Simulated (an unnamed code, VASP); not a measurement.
# How long does HSE06 take for VRu?

The system is a crystal of composition VRu. A run at the HSE06 level (2 atoms, 6×6×6 k mesh) took 88 s in the unnamed code, on 1 thread of an Intel Xeon at 2.6 GHz (Ice Lake).

Cell: 2 atoms, space group Pm-3m, edges of 3.001 Å, angles of 90°, 13.51 Å³ per atom. Single points with forces, stress and populations, run with the unnamed code. Settings: a 6×6×6 k mesh; spin-polarised.
- LDA (plane waves to 420 eV with PAW): 4.7 s on 1 thread of an Arm Neoverse V1; no gap, pressure −13.8 GPa, net moment 0.00 μB
- PBE (plane waves to 420 eV with PAW): 4.5 s on 1 thread of an Arm Neoverse V1; no gap, pressure 1.1 GPa, net moment 0.29 μB
- r²SCAN (plane waves to 500 eV with PAW): 9.9 s on 1 thread of an Arm Neoverse V1; no gap, pressure −0.7 GPa, net moment 0.86 μB
- HSE06 (plane waves to 420 eV with PAW): 88 s on 1 thread of an Intel Xeon at 2.6 GHz (Ice Lake); no gap, pressure 0.9 GPa, net moment 1.11 μB

No ratio to PBE is drawn for r²SCAN or HSE06, since the runs differ in hardware or settings.

Starting cell: 2 atoms, space group Pm-3m, edges of 2.990 Å, angles of 90°, 13.37 Å³ per atom. Relaxations of cell and atoms, run with VASP 6.6.1. Further output: populations. Settings: spin-polarised. Each run used 1 MPI rank on an Intel Xeon.
- PBEsol (plane waves to 500 eV with PAW (Ru_pv, V_sv); 16×16×16 mesh): relaxed volume 13.13 Å³/atom, no gap, net moment 0.00 μB
- r²SCAN (plane waves to 550 eV with PAW (Ru_pv, V_sv); 10×10×10 mesh): relaxed volume 13.52 Å³/atom, no gap, net moment 0.84 μB

The HSE06 run was launched with `dft run input.yaml --threads 1 --pin off --max-ram 2560MiB --backend cpu --events-out ev --progress --plain --runs-dir out`.

Times are wall-clock times, each measured once on a host shared with other jobs, which makes it rough. The times of the unnamed code are those of a development build of December 2026. Some runs may not have reached the lowest state. Results belong to these settings; their convergence is not shown here.
